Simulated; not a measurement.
How long does r²SCAN take for Si2NH3BrF?

Si2NH3BrF (SMILES N=[Si](Br)[SiH2]F) has 8 atoms, and is taken here as neutral and with spin multiplicity 1. A run at the r²SCAN-D4/def2-SVP level (111 basis functions) finished in 3.6 s, on 2 threads of an Arm Neoverse N1. Every run below took under ten seconds.

Neighbour distances include: Si–Br 2.25 Å, Si–Si 2.30 Å, Si–F 1.61 Å, Si–N 1.61 Å. Single points, run with an electronic-structure code. Each run used 2 threads of an Arm Neoverse N1.

Method     Basis                     Energy (hartree)  Wall time  Notes
r²SCAN-D4  def2-SVP (111 functions)  −3308.85512       3.6 s      no search from other starts
HF         STO-3G (49 functions)     −3269.38091       0.44 s

No ratio is drawn from the two times, since the runs differ in settings.

The r²SCAN-D4/def2-SVP run was launched with:
    dft run input.yaml --threads 2 --pin off --max-ram 4350MiB --events-out events.jsonl --progress --plain --runs-dir runs

Each time is the wall time of a single run on a shared host, where other jobs can slow it. The times of the program are those of a development build of December 2026. Unless noted, its times include a search for a lower state from other starts. Results belong to these settings; their convergence is not shown here.
